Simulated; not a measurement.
Timings for C2H7NO2: LDA, CCSD(T) and more

C2H7NO2 (SMILES NCC(O)O) has 12 atoms, and is taken here as neutral and with spin multiplicity 1. A run at the CCSD(T)/def2-TZVPP level (253 basis functions) needed 72 s, on 4 threads of an Intel Xeon Platinum 8581C (Emerald Rapids). Every run below took under five minutes.

Neighbour distances include: C–O 1.39 to 1.41 Å, C–N 1.45 Å, C–C 1.52 Å, O–H 0.96 to 0.97 Å. Single points, computed with an electronic-structure code. Each run used 4 threads of an Intel Xeon Platinum 8581C (Emerald Rapids).

Method     Basis                       Energy (hartree)  Correlation energy (hartree)  HOMO–LUMO gap (eV)  Dipole (D)  Wall time  Notes
LDA        def2-TZVPP (253 functions)  −283.48685        –                             6.00                –           0.75 s
BLYP-D4    def2-TZVPP (253 functions)  −285.67571        –                             5.85                –           1.1 s
B97M-V     def2-TZVPP (253 functions)  −285.69063        –                             6.66                –           3.7 s
r²SCAN-D4  def2-TZVPP (253 functions)  −285.59696        –                             7.05                1.69        2.1 s      also forces
HSE06-D4   def2-TZVPP (253 functions)  −285.42245        –                             7.56                –           1.7 s
LC-ωPBE    def2-TZVPP (253 functions)  −285.58676        –                             13.28               –           1.5 s
PBE0-D4    def2-TZVPP (253 functions)  −285.43726        –                             8.34                –           1.4 s
B2PLYP     def2-TZVPP (253 functions)  −285.53364        –                             –                   –           2.9 s      5 frozen orbitals
MP2        def2-QZVPP (495 functions)  −285.23926        −1.12082                      –                   –           15 s       5 frozen orbitals
RPA@PBE    def2-TZVPP (253 functions)  −285.69294        −1.64191                      –                   –           3.0 s      5 frozen orbitals
CCSD(T)    def2-TZVPP (253 functions)  −285.21813        −1.11307                      –                   –           72 s       5 frozen orbitals

On like hardware and at like settings, B2PLYP/def2-TZVPP took about 2.8 times as long as BLYP-D4/def2-TZVPP, RPA@PBE/def2-TZVPP about 2.9 times and CCSD(T)/def2-TZVPP about 69 times. No ratio to BLYP-D4/def2-TZVPP is drawn for r²SCAN-D4/def2-TZVPP or MP2/def2-QZVPP, since the runs differ in settings.

The CCSD(T)/def2-TZVPP run was launched with:
    dft run in.yaml --threads 4 --pin off --events-out ev --progress --plain --max-ram 10444MiB

Times are wall-clock times, each measured once on a shared host, where other jobs can slow it. The times of the program are those of a development build of December 2026. Unless noted, its times include a search for a lower state from other starts. The results hold for the settings shown, and need not be converged.
